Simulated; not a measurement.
# Timings for Sc2SiS: PBE and r²SCAN

The system is a crystal of composition Sc2SiS. A run at the r²SCAN level (8 atoms, 8×8×8 k mesh) needed 2.2 min, on 1 thread of an Intel Xeon at 2.5 GHz (Skylake/Cascade Lake). Every run below took under ten minutes.

Cell: 8 atoms, space group I4_1/amd, edges of 6.547 Å, angles of 131.8°, 131.8° and 70.6°, 19.13 Å³ per atom. Single points with forces and stress, run with an electronic-structure code. Settings: an 8×8×8 k mesh; no spin polarisation. Each one ran with 1 thread of an Intel Xeon at 2.5 GHz (Skylake/Cascade Lake).
- PBE (plane waves to 420 eV with PAW; also bands on a path, DOS, Bader charges, populations and fields on a grid): 6.6 min; no gap, pressure 0.0 GPa, largest force 0.002 eV/Å
- r²SCAN (plane waves to 500 eV with PAW): 2.2 min; no gap, pressure 0.2 GPa, largest force 0.090 eV/Å

No ratio is drawn from the two times, since the runs differ in settings.

The r²SCAN run was launched with `dft run input.yaml --threads 1 --pin off --max-ram 2560MiB --backend cpu --events-out ev --progress --plain --runs-dir out`.

Each time is the wall time of a single run on a shared host, where other jobs can slow it. The program was a development build of December 2026, and later builds may differ in speed. The results hold for the settings shown, and need not be converged.
